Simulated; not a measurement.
# The cost of calculations on MoH4O4

MoH4O4 has 9 atoms, and is taken here as neutral and with spin multiplicity 3, which need not be its ground state. A run at the CCSD(T)/def2-SVP level (107 basis functions) needed 44 s, on 4 threads of an Intel Xeon Platinum 8259CL (Cascade Lake), building on an earlier run. Every run below took under a minute.

Neighbour distances: Mo–O 1.88 to 1.92 Å, O–H 0.97 Å. Single points, computed with an electronic-structure code. Settings: unrestricted; no search from other starts; core potential; started from an earlier run. Each run used 4 threads of an Intel Xeon Platinum 8259CL (Cascade Lake).

| Method | Basis | Energy (hartree) | Correlation energy (hartree) | Wall time | Notes |
| --- | --- | --- | --- | --- | --- |
| PBE-D4 | def2-TZVP (188 functions) | −371.49707 | – | 3.4 s |  |
| r²SCAN-D4 | def2-TZVP (188 functions) | −371.66963 | – | 4.9 s |  |
| B3LYP-D4 | def2-TZVP (188 functions) | −371.80381 | – | 4.6 s |  |
| PBE0-D4 | def2-TZVP (188 functions) | −371.43560 | – | 4.6 s |  |
| MP2 | def2-TZVP (188 functions) | −370.93036 | −1.37083 | 3.6 s | 4 frozen orbitals |
| RPA@PBE | def2-TZVP (188 functions) | −371.50269 | −2.05094 | 6.0 s | 4 frozen orbitals |
| CCSD(T) | def2-SVP (107 functions) | −370.27794 | −1.12054 | 44 s | 4 frozen orbitals |

No ratio to PBE-D4/def2-TZVP is drawn for the higher levels, because of different settings or a start from an earlier run.

The CCSD(T)/def2-SVP run was launched with `dft run in.yaml --threads 4 --pin off --events-out ev --progress --plain --max-ram 4787MiB`.

Times are wall-clock times, each measured once on a shared host, where other jobs can slow it. The program was a development build of December 2026, and later builds may differ in speed. Results belong to these settings; their convergence is not shown here.
